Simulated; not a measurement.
# C2H6NaSi at 2 levels of theory: results, times and hardware

C2H6NaSi has 10 atoms, and is taken here with a charge of +1 and with spin multiplicity 1. A run at the r²SCAN-D4/def2-SVP level (91 basis functions) took 1.3 s, on 2 threads of an Intel Xeon at 2.7 GHz. Every run below took under ten seconds.

Neighbour distances include: Si–C 1.92 Å, Na–C 2.62 to 2.80 Å, C–C 1.33 Å, Si–H 1.46 to 1.49 Å. Single points, computed with an electronic-structure code. Each one ran with 2 threads of an Intel Xeon at 2.7 GHz.
- r²SCAN-D4 (def2-SVP, 91 functions; no search from other starts): 1.3 s; energy −531.06394 hartree
- HF (STO-3G, 34 functions): 0.14 s; energy −523.66561 hartree

No ratio is drawn from the two times, since the runs differ in settings.

The r²SCAN-D4/def2-SVP run was launched with `dft run input.yaml --threads 2 --pin off --max-ram 4350MiB --events-out events.jsonl --progress --plain --runs-dir runs`.

Each time is the wall time of a single run on a host shared with other jobs, which makes it rough. The times of the program are those of a development build of December 2026. Unless noted, its times include a search for a lower state from other starts. Results belong to these settings; their convergence is not shown here.
